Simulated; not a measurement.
# The cost of calculations on SiNH3Br

SiNH3Br (SMILES [NH3+][Si]Br) has 6 atoms, and is taken here with a charge of +1 and with spin multiplicity 3, which need not be its ground state. A run at the CCSD(T)/def2-TZVPP level (163 basis functions) took 3.5 min, on 2 threads of an Arm Neoverse V1. Every run below took under five minutes.

Neighbour distances: Si–Br 2.32 Å, Si–N 1.99 Å, N–H 1.02 to 1.03 Å. Single points, run with an electronic-structure code. Settings: unrestricted. Each run used 2 threads of an Arm Neoverse V1.
- r²SCAN-D4 (def2-SVP, 79 functions; no search from other starts): 2.4 s; energy −2919.38910 hartree
- HF (STO-3G, 35 functions): 0.36 s; energy −2885.56638 hartree

No ratio is drawn from the two times, since the runs differ in settings.

Another geometry was used too. Neighbour distances: Si–Br 2.17 Å, Si–N 1.93 Å, N–H 1.03 Å. Single point, computed with an electronic-structure code. Settings: def2-TZVPP (163 functions); unrestricted. CCSD(T) (15 frozen orbitals) took 3.5 min on 2 threads of an Arm Neoverse V1. Result: energy −2917.92971 hartree, correlation energy −0.60426 hartree.

The CCSD(T)/def2-TZVPP run was launched with `dft run input.yaml --threads 2 --pin off --max-ram 4350MiB --events-out events.jsonl --progress --plain --runs-dir runs`.

Each time is the wall time of a single run on a host shared with other jobs, which makes it rough. The program was a development build of December 2026, and later builds may differ in speed. Unless noted, its times include a search for a lower state from other starts. Results belong to these settings; their convergence is not shown here.
